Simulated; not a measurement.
# C2H11NSi2 at 2 levels of theory: results, times and hardware

C2H11NSi2 (SMILES [SiH3]CCN[SiH3]) has 16 atoms, and is taken here as neutral and with spin multiplicity 1. A run at the r²SCAN-D4/def2-SVP level (133 basis functions) finished in 1.9 s, on 4 threads of an Arm Neoverse V1. Every run below took under ten seconds.

Neighbour distances include: Si–N 1.72 Å, Si–C 1.90 Å, C–N 1.44 Å, C–C 1.52 Å. Single points, computed with an electronic-structure code. Hardware for each run: 4 threads of an Arm Neoverse V1.

| Method | Basis | Energy (hartree) | Wall time | Notes |
| --- | --- | --- | --- | --- |
| r²SCAN-D4 | def2-SVP (133 functions) | −716.14481 | 1.9 s | no search from other starts |
| HF | STO-3G (44 functions) | −706.18530 | 0.16 s |  |

No cost ratio is given, since the runs differ in settings.

The r²SCAN-D4/def2-SVP run was launched with `dft run input.yaml --threads 4 --pin off --max-ram 7830MiB --events-out events.jsonl --progress --plain --runs-dir runs`.

Each time is the wall time of a single run on a host shared with other jobs, which makes it rough. The times of the program are those of a development build of December 2026. Unless noted, its times include a search for a lower state from other starts. The results hold for the settings shown, and need not be converged.
